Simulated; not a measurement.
# What PBEsol and HSE06 cost for TaZn15Si16P32

The system is a supercell of composition TaZn15Si16P32 with a charge of +2 per cell. A run at the HSE06 level (64 atoms, 1×1×1 shifted k mesh) finished in 54 s, on one NVIDIA GB300 GPU and 8 threads of an Arm Neoverse V2.

Cell: 64 atoms, edges of 10.705, 10.705 and 10.445 Å, angles of 90°, 18.70 Å³ per atom. Single point with forces, populations and analysis of states, run with an electronic-structure code. Settings: plane waves to 420 eV with PAW; a 1×1×1 shifted k mesh; spin-polarised; symmetry off. HSE06 took 54 s on one NVIDIA GB300 GPU and 8 threads of an Arm Neoverse V2. Result: largest force 0.374 eV/Å.

At one k point in this cell, the results of HSE06 may be off.

Starting cell: 64 atoms, edges of 10.705, 10.705 and 10.445 Å, angles of 90°, 18.70 Å³ per atom. Its atoms' positions may differ from those above. Relaxation of the atoms, computed with an electronic-structure code. Further output: populations. Settings: plane waves to 420 eV with PAW; a 1×1×1 shifted k mesh; spin-polarised; symmetry off. PBEsol took 12 s on one NVIDIA GB300 GPU and 8 threads of an Arm Neoverse V2. Result: gap 0.24 eV, net moment 1.00 μB.

The HSE06 run was launched with `dft run in.yaml --threads 8 --pin off --max-ram 118750MiB --runs-dir r --events-out ev --progress --plain --backend cuda --devices 0,`.

Each time is the wall time of a single run on a shared host, where other jobs can slow it. Other jobs may have used the GPU too. The program was a development build of December 2026, and later builds may differ in speed. With spin, its times can include a search for a lower state. Gaps lie between the cell's highest filled and lowest empty level on the k mesh. Results belong to these settings; their convergence is not shown here.
